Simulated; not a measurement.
# Timings for Hf2Te3: PBE and r²SCAN

The system is a crystal of composition Hf2Te3. A run at the r²SCAN level (10 atoms, 6×6×6 k mesh) needed 76 s, on 2 threads of an Intel Xeon 6975P-C (Granite Rapids).

Cell: 10 atoms, space group R-3, edges of 7.006, 7.006 and 7.738 Å, angles of 63.1°, 63.1° and 60°, 28.04 Å³ per atom. Single points with forces, stress, Bader charges and fields on a grid, run with an electronic-structure code. Settings: plane waves to 500 eV with PAW; a 6×6×6 k mesh; no spin polarisation. Each run used 2 threads of an Intel Xeon 6975P-C (Granite Rapids).

| Method | Gap (eV) | Pressure (GPa) | Largest force (eV/Å) | Wall time |
| --- | --- | --- | --- | --- |
| PBE | none | 0.9 | 0.208 | 70 s |
| r²SCAN | none | 0.3 | 0.045 | 76 s |

No cost ratio is given, since the runs differ in settings.

The r²SCAN run was launched with `dft run input.yaml --threads 2 --pin off --max-ram 4096MiB --backend cpu --events-out ev --progress --plain --runs-dir out`.

Times are wall-clock times, each measured once on a shared host, where other jobs can slow it. The times of the program are those of a development build of December 2026. Results belong to these settings; their convergence is not shown here.
